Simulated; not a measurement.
# How long does CCSD(T) take for C8H8O?

C8H8O has 17 atoms, and is taken here with a charge of +1 and with spin multiplicity 2. A run at the CCSD(T)/def2-TZVPP level (391 basis functions) needed 5.4 min, on one NVIDIA H100 GPU and 2 threads of an AMD EPYC 7R13 (Zen 3). Every run below took under ten minutes.

Neighbour distances: C–O 1.42 Å, C–C 1.38 to 1.49 Å, C–H 1.08 to 1.10 Å. Single points, computed with an electronic-structure code. Settings: unrestricted. Each one ran with one NVIDIA H100 GPU and 2 threads of an AMD EPYC 7R13 (Zen 3).

| Method | Basis | Energy (hartree) | Correlation energy (hartree) | Wall time | Notes |
| --- | --- | --- | --- | --- | --- |
| PBE-D4 | def2-TZVPP (391 functions) | −384.24873 | – | 14 s |  |
| r²SCAN-D4 | def2-TZVPP (391 functions) | −384.49947 | – | 15 s |  |
| B3LYP-D4 | def2-TZVPP (391 functions) | −384.73778 | – | 20 s |  |
| PBE0-D4 | def2-TZVPP (391 functions) | −384.26884 | – | 13 s |  |
| ωB97M-V | def2-TZVPP (391 functions) | −384.54919 | – | 21 s |  |
| B2PLYP | def2-TZVPP (391 functions) | −384.37137 | – | 22 s | 9 frozen orbitals |
| MP2 | def2-QZVPP (753 functions) | −383.85971 | −1.52803 | 32 s | 9 frozen orbitals |
| CCSD(T) | def2-TZVPP (391 functions) | −383.87481 | −1.55940 | 5.4 min | 9 frozen orbitals |

No ratio to PBE-D4/def2-TZVPP is drawn for the higher levels, because of different settings or searches for a lower state. A busy host probably lengthened several of these runs.

The CCSD(T)/def2-TZVPP run was launched with `dft run in.yaml --threads 2 --pin off --events-out ev --progress --plain --max-ram 32768MiB --backend cuda --devices 0, --max-vram 18GiB`.

Each time is the wall time of a single run on a host shared with other jobs, which makes it rough. Other jobs may have used the GPU too. The program was a development build of December 2026, and later builds may differ in speed. Unless noted, its times include a search for a lower state from other starts. The results hold for the settings shown, and need not be converged.
